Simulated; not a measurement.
# How long does HSE06 take for LiPbF3?

The system is a crystal of composition LiPbF3. A run at the HSE06 level (5 atoms, 4×4×4 k mesh) finished in 3.8 min, on 1 thread of an Arm Neoverse V1.

Cell: 5 atoms, space group Pm-3m, edges of 3.931 Å, angles of 90°, 12.14 Å³ per atom. Single points with forces, stress, bands on a path, DOS, populations and fields on a grid, run with an electronic-structure code. Settings: plane waves to 420 eV with PAW; no spin polarisation. Hardware for each run: 1 thread of an Arm Neoverse V1.

| Method | k mesh | Gap (eV) | Pressure (GPa) | Wall time | Notes |
| --- | --- | --- | --- | --- | --- |
| PBE | 6×6×6 | 3.89 | 0.0 | 26 s | also Bader charges |
| HSE06 | 4×4×4 | 5.29 | −2.5 | 3.8 min |  |

No ratio is drawn from the two times, since the runs differ in settings.

The HSE06 run was launched with `dft run input.yaml --threads 1 --pin off --max-ram 2048MiB --backend cpu --events-out ev --progress --plain --runs-dir out`.

Each time is the wall time of a single run on a shared host, where other jobs can slow it. The program was a development build of December 2026, and later builds may differ in speed. Gaps are read on the k mesh, which can miss the band edges. The results hold for the settings shown, and need not be converged.
